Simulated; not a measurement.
Timings for Sn3Se3: PBE, MP2 and more

Sn3Se3 has 6 atoms, and is taken here as neutral and with spin multiplicity 1. A run at the MP2/def2-TZVP level (294 basis functions) finished in 22 s, on 4 threads of an Arm Neoverse V1, building on an earlier run.

Neighbour distances: Sn–Se 2.60 to 2.61 Å. Single points, computed with an electronic-structure code. Settings: def2-TZVP (294 functions); no search from other starts; core potential; started from an earlier run. Each run used 4 threads of an Arm Neoverse V1.

Method      Energy (hartree)  Correlation energy (hartree)  HOMO–LUMO gap (eV)  Dipole (D)  Wall time  Notes
PBE-D4      −7846.78484       –                             2.09                0.30        8.5 s      also forces
r²SCAN-D4   −7848.04950       –                             2.32                –           15 s
HF          −7839.83726       –                             7.72                –           26 s
PBE0-D4     −7847.01721       –                             3.47                –           24 s
r²SCAN0-D4  −7847.93336       –                             3.62                –           28 s
MP2         −7841.54718       −1.70984                      –                   –           22 s       39 frozen orbitals

No ratio to PBE-D4 is drawn for the higher levels, since the runs differ in settings.

The MP2 run was launched with:
    dft run in.yaml --threads 4 --pin off --events-out ev --progress --plain --max-ram 4787MiB

Times are wall-clock times, each measured once on a shared host, where other jobs can slow it. The program was a development build of December 2026, and later builds may differ in speed. Results belong to these settings; their convergence is not shown here.
